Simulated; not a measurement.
# The cost of calculations on WN2

The system is a crystal of composition WN2. A run at the G₀W₀@HSE06 level (6 atoms, 4×4×4 k mesh) took 68 s, on one NVIDIA H100 GPU and 2 threads of an AMD EPYC 7R13 (Zen 3). Every run below took under five minutes.

Cell: 6 atoms, space group I-42d, edges of 5.958 Å, angles of 121.5°, 121.5° and 87.4°, 24.34 Å³ per atom. Single points, run with an electronic-structure code. Settings: no spin polarisation.

| Method | Basis | k mesh | Gap (eV) | Pressure (GPa) | Largest force (eV/Å) | Wall time | Hardware | Notes |
| --- | --- | --- | --- | --- | --- | --- | --- | --- |
| PBE | PAW, 420 eV | 4×4×4 shifted | 1.03 | −1.5 | 0.272 | 4.6 s | 1 thread, Intel Xeon Platinum 8259CL (Cascade Lake) | also forces and stress |
| r²SCAN | PAW, 500 eV | 6×6×6 | 1.12 | −4.1 | 0.435 | 10 s | 2 threads, AMD EPYC 7R13 (Zen 3) | also forces, stress and bands on a path |
| HSE06 | PAW, 420 eV | 4×4×4 | 1.83 | −5.4 | 0.571 | 41 s | 1 × NVIDIA H100 + 2 threads, AMD EPYC 7R13 (Zen 3) | also forces, stress and bands on a path |
| PBE0 | PAW, 420 eV | 4×4×4 | 2.48 | −5.5 | 0.570 | 42 s | 1 × NVIDIA H100 + 2 threads, AMD EPYC 7R13 (Zen 3) | also forces, stress, bands on a path and fields on a grid |
| G₀W₀@HSE06 | PAW, 420 eV | 4×4×4 | 1.88 | – | – | 68 s | 1 × NVIDIA H100 + 2 threads, AMD EPYC 7R13 (Zen 3) | 331 empty bands; screening to 100 eV; contour deformation |
| G₀W₀@PBEsol | PAW, 420 eV | 4×4×4 | 1.73 | – | – | 53 s | 1 × NVIDIA H100 + 2 threads, AMD EPYC 7R13 (Zen 3) | 734 empty bands; screening to 170 eV; contour deformation |

No ratio to PBE is drawn for the higher levels, since the runs differ in hardware and settings. The 1.88 eV of G₀W₀@HSE06 is a quasiparticle gap; its starting point has 1.83 eV.

The starting cell is the same as above. Relaxations of cell and atoms, computed with an electronic-structure code. Settings: an 8×8×8 k mesh; no spin polarisation. Each one ran with 1 thread of an Intel Xeon Platinum 8559C (Emerald Rapids).

| Method | Basis | Relaxed volume (Å³/atom) | Gap (eV) | Wall time |
| --- | --- | --- | --- | --- |
| PBE | PAW, 420 eV | 26.13 | 0.73 | 1.8 min |
| r²SCAN | PAW, 500 eV | 25.62 | 0.96 | 2.8 min |

No ratio is drawn from the two times, since the runs differ in settings.

The r²SCAN (relaxation) run was launched with `dft run input.yaml --threads 1 --pin off --max-ram 2560MiB --backend cpu --events-out ev --progress --plain --runs-dir out`.

Times are wall-clock times, each measured once on a shared host, where other jobs can slow it. Other jobs may have used the GPU too. The times of the program are those of a development build of December 2026. Gaps are read on the k mesh, which can miss the band edges. The results hold for the settings shown, and need not be converged.
